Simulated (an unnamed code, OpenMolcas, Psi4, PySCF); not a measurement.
What PBE and CCSDT(Q) cost for GeSe

GeSe has 2 atoms, and is taken here with a charge of +1 and with spin multiplicity 2. A run at the CCSDT(Q)/cc-pVDZ level (54 basis functions) finished in 80 s in the unnamed code, on 1 thread of an AMD EPYC.

Neighbour distances: Ge–Se 2.14 Å. Single points, computed with the unnamed code. Settings: cc-pVDZ (54 functions); unrestricted. Hardware for each run: 1 thread of an AMD EPYC.

Method     Energy (hartree)  Correlation energy (hartree)  Wall time  Notes
PBE        −4477.50668       –                             12 s
r²SCAN     −4478.14705       –                             59 s       also forces
HF         −4474.87350       –                             15 s
B3LYP      −4478.25981       –                             17 s
CAM-B3LYP  −4478.41889       –                             11 s
r²SCANh    −4478.13656       –                             39 s
B2PLYP     −4477.34142       –                             16 s       28 frozen orbitals
RPA@PBE    −4475.11677       −0.28160                      19 s       28 frozen orbitals
CCSD(T)    −4475.04792       −0.17443                      61 s       28 frozen orbitals; also forces
CCSDT(Q)   −4475.04952       −0.17602                      80 s       28 frozen orbitals

No ratio to PBE is drawn for the higher levels, because of different settings or searches for a lower state. CCSDT(Q) lies 1.60 millihartree below CCSD(T).

Another geometry was used too. Neighbour distances: Ge–Se 2.13 Å. Single points, run with PySCF 2.14.0. Settings: STO-6G (36 functions); unrestricted. Each run used 1 thread of an Arm Neoverse V1.

Method   Energy (hartree)  Correlation energy (hartree)  Notes
PBE      −4453.64229       –
r²SCAN   −4454.59989       –
PBE0     −4453.96909       –
B2PLYP   −4453.74957       –                             18 frozen orbitals
MP2      −4451.77766       −0.05254                      18 frozen orbitals
CISD     −4451.80178       −0.07666                      18 frozen orbitals
CCSD(T)  −4451.81446       −0.08934                      18 frozen orbitals
CCSDT    −4451.82016       −0.09504                      18 frozen orbitals

⟨S²⟩ of the unrestricted determinant reaches 1.55, against 0.75 for a pure spin state. CCSDT lies 5.70 millihartree below CCSD(T). The T1 diagnostic reaches 0.067, so coupled cluster is less dependable here than usual.

The geometry is the same as just above. Single points, run with Psi4 1.11. Settings: aug-cc-pVTZ (118 functions); unrestricted.

Method  Energy (hartree)  Correlation energy (hartree)  Hardware                                                     Notes
PBE     −4477.64758       –                             1 thread, Intel Xeon Platinum 8223CL (Skylake/Cascade Lake)
r²SCAN  −4478.29146       –                             1 thread, AMD EPYC 9B45 (Zen 5)                              also forces
HF      −4475.02188       –                             1 thread, Intel Xeon Platinum 8375C (Ice Lake)
PBE0    −4477.77260       –                             1 thread, AMD EPYC 7B13 (Zen 3)                              also forces
B2PLYP  −4477.54565       –                             1 thread, AMD EPYC 9B45 (Zen 5)                              18 frozen orbitals; density fitting for correlation
MP2     −4475.34999       −0.32811                      1 thread, Intel Xeon Platinum 8375C (Ice Lake)               18 frozen orbitals
MP3     −4475.36299       −0.34111                      1 thread, Intel Xeon Platinum 8259CL (Cascade Lake)          18 frozen orbitals

The geometry is the same as just above. Single points, computed with OpenMolcas 26.06. Settings: aug-cc-pVTZ (118 functions); unrestricted. Each one ran with 1 thread of an Arm Neoverse N1.

Method  Energy (hartree)
PBE     −4477.64643
r²SCAN  −4478.28879
HF      −4475.02188
B3LYP   −4478.39561

The CCSDT(Q)/cc-pVDZ run was launched with:
    dft run in.yaml --threads 1 --pin off --events-out ev --progress --plain --max-ram 2393MiB

Times are wall-clock times, each measured once on a shared host, where other jobs can slow it. The unnamed code was a development build of December 2026, and later builds may differ in speed. Unless noted, its times include a search for a lower state from other starts. The results hold for the settings shown, and need not be converged.
